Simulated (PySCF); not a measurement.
The cost of calculations on HfNH3F4

HfNH3F4 has 9 atoms, and is taken here as neutral and with spin multiplicity 1. A run at the CCSD(T)/def2-SVP level (117 basis functions) needed 2.6 min in PySCF, on 2 threads of an Intel Xeon 6975P-C (Granite Rapids). Every run below took under five minutes.

Neighbour distances: Hf–F 1.91 to 1.92 Å, Hf–N 2.43 Å, N–H 1.01 Å. Single points, computed with PySCF 2.14.0. Settings: density fitting; core potential. Each run used 2 threads of an Intel Xeon 6975P-C (Granite Rapids).

Method     Basis                       Energy (hartree)  Correlation energy (hartree)  HOMO–LUMO gap (eV)  Dipole (D)  Wall time  Notes
PBE-D4     def2-TZVPP (253 functions)  −504.13543        –                             7.39                5.42        14 s
SVWN5      def2-TZVPP (253 functions)  −501.46166        –                             7.42                5.51        11 s
r²SCAN-D4  def2-TZVPP (253 functions)  −504.39172        –                             8.40                5.52        23 s
B3LYP-D4   def2-TZVPP (253 functions)  −504.58625        –                             9.29                5.55        12 s
PBE0-D4    def2-TZVPP (253 functions)  −504.09735        –                             9.93                5.58        11 s
ωB97M-V    def2-TZVPP (253 functions)  −504.35980        –                             13.56               5.58        61 s
B2PLYP     def2-TZVPP (253 functions)  −504.20681        –                             –                   –           14 s       5 frozen orbitals
MP2        def2-TZVPP (253 functions)  −503.59689        −1.55998                      –                   –           4.8 s      5 frozen orbitals
CCSD(T)    def2-SVP (117 functions)    −502.64271        −1.19789                      –                   –           2.6 min    5 frozen orbitals

At the same numerical settings on the same kind of machine, ωB97M-V/def2-TZVPP took about 4.4 times as long as PBE-D4/def2-TZVPP, B2PLYP/def2-TZVPP about as long and MP2/def2-TZVPP about 0.35 times. A ratio under one can come from fewer iterations or a quieter host. No ratio to PBE-D4/def2-TZVPP is drawn for CCSD(T)/def2-SVP, since the runs differ in settings.

The CCSD(T)/def2-SVP run was launched with:
    python input.py

Times are wall-clock times, each measured once on a host shared with other jobs, which makes it rough. The results hold for the settings shown, and need not be converged.
